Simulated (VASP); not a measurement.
# How long does HSE06 take for Rb2Cd6Pb?

The system is a crystal of composition Rb2Cd6Pb. A run at the HSE06 level (9 atoms, 2×2×2 k mesh) took 19 min in VASP, with 1 MPI rank on an Intel Xeon.

Cell: 9 atoms, space group Fm-3m, edges of 7.095 Å, angles of 60°, 28.06 Å³ per atom. Single points with forces and stress, run with VASP 6.6.1. Settings: no spin polarisation.
- PBE (plane waves to 500 eV with PAW (Cd, Pb_d, Rb_sv); 3×3×3 mesh): 2.4 min with 1 MPI rank on an Intel Xeon (Emerald Rapids); no gap, pressure 18.6 GPa, largest force 6.204 eV/Å
- PBEsol (plane waves to 500 eV with PAW (Cd, Pb_d, Rb_sv); 3×3×3 mesh): 3.1 min with 1 MPI rank on an Intel Xeon (Emerald Rapids); no gap, pressure 15.6 GPa, largest force 5.841 eV/Å
- HSE06 (plane waves to 400 eV with PAW (Cd, Pb_d, Rb_sv); 2×2×2 mesh; PRECFOCK = Fast): 19 min with 1 MPI rank on an Intel Xeon; no gap, pressure 16.9 GPa, largest force 6.476 eV/Å

No ratio to PBE is drawn for HSE06, since the runs differ in hardware and settings. The forces show that the atoms are well away from equilibrium. The time of HSE06 includes a first step with PBE, which took 32 s. A busy host probably lengthened the run of PBEsol.

Each step of the HSE06 run was launched with `mpirun -np 1 vasp_std > vasp.out`.

Times are wall-clock times, each measured once on a shared host, where other jobs can slow it. The 2×2×2 mesh is coarse, and a denser one would cost more. The results hold for the settings shown, and need not be converged.
